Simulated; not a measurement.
# How long does B3LYP take for ZnH3O2Cl?

ZnH3O2Cl has 7 atoms, and is taken here as neutral and with spin multiplicity 1. A geometry optimisation at the B3LYP-D4/def2-SVP level (92 basis functions) took 29 s, on 2 threads of an Intel Xeon Platinum 8259CL (Cascade Lake). Every run below took under five minutes.

Neighbour distances at the start: Zn–Cl 2.21 Å, Zn–O 1.78 Å, O–H 0.97 Å. No bond of normal length joins ZnHOCl and H2O, which come within 2.63 Å. Geometry optimisation, computed with an electronic-structure code. Settings: def2-SVP (92 functions). B3LYP-D4 took 29 s on 2 threads of an Intel Xeon Platinum 8259CL (Cascade Lake). Result: energy −2391.47414 hartree, dipole 4.79 D.

Neighbour distances at the start: Zn–Cl 2.21 Å, Zn–O 1.77 Å, O–H 0.97 to 0.99 Å. No bond of normal length joins ZnHOCl and H2O, which come within 2.57 Å. Geometry optimisation, run with an electronic-structure code. Settings: def2-SVP (92 functions). r²SCAN-D4 took 1.8 min on 2 threads of an Arm Neoverse V2. Result: energy −2391.30073 hartree, dipole 3.39 D.

The B3LYP-D4 run was launched with `dft run input.yaml --threads 2 --pin off --max-ram 3072MiB --backend cpu --events-out ev --progress --plain --runs-dir out`.

Each time is the wall time of a single run on a host shared with other jobs, which makes it rough. The times of the program are those of a development build of December 2026. Unless noted, its times include a search for a lower state from other starts. The results hold for the settings shown, and need not be converged.
